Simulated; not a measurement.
# How long does r²SCAN take for WBr4F2?

The system is a periodic cell of composition WBr4F2. A run at the r²SCAN level (7 atoms, 6×6×6 k mesh) took 6.1 min, on 1 thread of an Intel Xeon at 2.5 GHz (Skylake/Cascade Lake). Every run below took under ten minutes.

Cell: 7 atoms, space group P1, edges of 6.704, 7.081 and 7.162 Å, angles of 61.5°, 64.9° and 63.1°, 36.70 Å³ per atom. Single points with forces and stress, computed with an electronic-structure code. Settings: no spin polarisation. Hardware for each run: 1 thread of an Intel Xeon at 2.5 GHz (Skylake/Cascade Lake).

| Method | Basis | k mesh | Gap (eV) | Pressure (GPa) | Largest force (eV/Å) | Wall time |
| --- | --- | --- | --- | --- | --- | --- |
| PBE | PAW, 420 eV | 2×2×2 | 1.58 | 0.1 | 0.052 | 9.3 s |
| r²SCAN | PAW, 500 eV | 6×6×6 | 1.77 | −1.2 | 0.549 | 6.1 min |

No ratio is drawn from the two times, since the runs differ in settings.

The r²SCAN run was launched with `dft run input.yaml --threads 1 --pin off --max-ram 2560MiB --backend cpu --events-out ev --progress --plain --runs-dir out`.

Each time is the wall time of a single run on a host shared with other jobs, which makes it rough. The times of the program are those of a development build of December 2026. Gaps are read on the k mesh, which can miss the band edges. Results belong to these settings; their convergence is not shown here.
